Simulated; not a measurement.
# How long does r²SCAN take for GeSiH2ICl?

GeSiH2ICl has 6 atoms, and is taken here as neutral and with spin multiplicity 1. A run at the r²SCAN-D4/def2-SVP level (104 basis functions) took 2.1 s, on 2 threads of an Arm Neoverse V2.

Neighbour distances: Ge–I 2.63 Å, Ge–Cl 2.53 Å, Ge–Si 2.46 Å, Si–Cl 2.35 Å. No bond of normal length joins GeSiICl, H and H, which come within 0.80 Å. Single points, run with an electronic-structure code. Hardware for each run: 2 threads of an Arm Neoverse V2.
- r²SCAN-D4 (def2-SVP, 104 functions; no search from other starts; core potential): 2.1 s; energy −3125.15848 hartree
- HF (STO-3G, 65 functions): 0.78 s; energy −9643.76352 hartree

No ratio is drawn from the two times, since the runs differ in settings.

The r²SCAN-D4/def2-SVP run was launched with `dft run input.yaml --threads 2 --pin off --max-ram 4350MiB --events-out events.jsonl --progress --plain --runs-dir runs`.

Times are wall-clock times, each measured once on a shared host, where other jobs can slow it. The times of the program are those of a development build of December 2026. Unless noted, its times include a search for a lower state from other starts. Results belong to these settings; their convergence is not shown here.
